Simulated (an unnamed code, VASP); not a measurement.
# BaCdCl4: results and run times by method

The system is a crystal of composition BaCdCl4. A relaxation of cell and atoms at the r²SCAN+rVV10 level (6 atoms, 6×6×6 k mesh) finished in 69 s in the unnamed code, on 2 threads of an AMD EPYC 7R13 (Zen 3).

Starting cell: 6 atoms, space group I-4, edges of 6.138 Å, angles of 109.5°, 29.68 Å³ per atom. Relaxation of cell and atoms, run with the unnamed code. Settings: plane waves to 500 eV with PAW; a 6×6×6 k mesh; no spin polarisation. r²SCAN+rVV10 took 69 s on 2 threads of an AMD EPYC 7R13 (Zen 3). Result: relaxed volume 29.65 Å³/atom, gap 3.58 eV.

The cell is the same as at the start above. Single point with forces and stress, computed with VASP 6.6.1. Settings: plane waves to 500 eV with PAW (Ba_sv, Cd, Cl); a 6×6×6 k mesh; no spin polarisation; PBEsol with 1 MPI rank on an Intel Xeon. Result: gap 3.14 eV, pressure 0.4 GPa, largest force 0.057 eV/Å.

The r²SCAN+rVV10 run was launched with `dft run input.yaml --threads 2 --pin off --max-ram 20275MiB --backend cpu --events-out ev --progress --plain --runs-dir out`.

Times are wall-clock times, each measured once on a host shared with other jobs, which makes it rough. The unnamed code was a development build of December 2026, and later builds may differ in speed. Gaps are read on the k mesh, which can miss the band edges. The results hold for the settings shown, and need not be converged.
